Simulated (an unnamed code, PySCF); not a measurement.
# How long does PBE0 take for C3H9NSi3?

C3H9NSi3 (SMILES C=C(C#N)[SiH]([SiH3])[SiH3]) has 16 atoms, and is taken here as neutral and with spin multiplicity 1. An NMR calculation at the PBE0/pcSseg-1 level (185 basis functions) finished in 1.9 min in PySCF, on 1 thread of an Intel Xeon at 2.5 GHz.

Neighbour distances include: Si–Si 2.33 Å, Si–C 1.91 Å, C–N 1.15 Å, C–C 1.33 to 1.40 Å. Single points, run with the unnamed code. Hardware for each run: 4 threads of an Arm Neoverse V2.

| Method | Basis | Energy (hartree) | Notes |
| --- | --- | --- | --- |
| r²SCAN-D4 | def2-SVP (155 functions) | −1042.32400 | no search from other starts |
| HF | STO-3G (56 functions) | −1027.98413 |  |

Neighbour distances include: Si–Si 2.33 Å, Si–C 1.91 Å, C–N 1.15 Å, C–C 1.33 to 1.40 Å. NMR calculation with field gradients and fields on a grid, computed with PySCF 2.14.0 (with in-house routines). Settings: pcSseg-1 (185 functions); density fitting. PBE0 took 1.9 min on 1 thread of an Intel Xeon at 2.5 GHz. Result: mean C shielding 52.1 ppm, mean H shielding 27.27 ppm, HOMO–LUMO gap 6.22 eV.

The r²SCAN-D4/def2-SVP run was launched with `dft run input.yaml --threads 4 --pin off --max-ram 7830MiB --events-out events.jsonl --progress --plain --runs-dir runs`.

Each time is the wall time of a single run on a host shared with other jobs, which makes it rough. The results hold for the settings shown, and need not be converged.
